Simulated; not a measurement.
# C5H8S at 2 levels of theory: results, times and hardware

C5H8S (SMILES CC1=CCCS1) has 14 atoms, and is taken here as neutral and with spin multiplicity 3, which need not be its ground state. A run at the PBE0/def2-SVPD level (191 basis functions) needed 7.5 s, on 2 threads of an Intel Xeon 6975P-C (Granite Rapids). Every run below took under ten seconds.

Neighbour distances: C–S 1.79 to 1.85 Å, C–C 1.34 to 1.54 Å, C–H 1.09 to 1.11 Å. Single point, run with an electronic-structure code. Settings: def2-SVPD (191 functions); unrestricted. PBE0 took 7.5 s on 2 threads of an Intel Xeon 6975P-C (Granite Rapids). Result: energy −592.76845 hartree.

Another geometry was used too. Neighbour distances: C–S 1.77 to 1.83 Å, C–C 1.33 to 1.53 Å, C–H 1.08 to 1.10 Å. Single point, run with an electronic-structure code. Settings: def2-SVP (128 functions); unrestricted; no search from other starts. r²SCAN-D4 took 2.8 s on 2 threads of an Intel Xeon 6975P-C (Granite Rapids). Result: energy −592.97597 hartree.

The PBE0/def2-SVPD run was launched with `dft run input.yaml --threads 2 --pin off --max-ram 4350MiB --events-out events.jsonl --progress --plain --runs-dir runs`.

Times are wall-clock times, each measured once on a host shared with other jobs, which makes it rough. The times of the program are those of a development build of December 2026. Unless noted, its times include a search for a lower state from other starts. The results hold for the settings shown, and need not be converged.
